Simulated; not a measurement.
C4H6B2Se: results and run times by method

C4H6B2Se (SMILES Bc1cc[se]c1B) has 13 atoms, and is taken here as neutral and with spin multiplicity 1. A run at the CCSD(T)/def2-SVP level (146 basis functions) finished in 28 s, on 2 threads of an AMD EPYC 9R45 (Zen 5).

Neighbour distances include: C–Se 1.85 to 1.88 Å, C–C 1.37 to 1.43 Å, B–C 1.53 to 1.55 Å, C–H 1.09 Å. Single points, run with an electronic-structure code. Each one ran with 2 threads of an AMD EPYC 9R45 (Zen 5).

Method   Basis                       Energy (hartree)  Correlation energy (hartree)  Wall time  Notes
MP2      def2-TZVPP (318 functions)  −2605.30654       −1.10736                      9.9 s      15 frozen orbitals
CCSD(T)  def2-SVP (146 functions)    −2604.68508       −1.00718                      28 s       15 frozen orbitals

No cost ratio is given, since the runs differ in settings.

Another geometry was used too. Neighbour distances include: C–Se 1.84 to 1.89 Å, C–C 1.36 to 1.42 Å, B–C 1.53 to 1.54 Å, C–H 1.08 Å. Single point, run with an electronic-structure code. Settings: def2-SVP (146 functions); no search from other starts. r²SCAN-D4 took 1.8 s on 2 threads of an AMD EPYC 9R45 (Zen 5). Result: energy −2606.66092 hartree, HOMO–LUMO gap 3.31 eV.

The CCSD(T)/def2-SVP run was launched with:
    dft run input.yaml --threads 2 --pin off --max-ram 5220MiB --events-out events.jsonl --progress --plain --runs-dir runs

Times are wall-clock times, each measured once on a host shared with other jobs, which makes it rough. The times of the program are those of a development build of December 2026. Unless noted, its times include a search for a lower state from other starts. The results hold for the settings shown, and need not be converged.
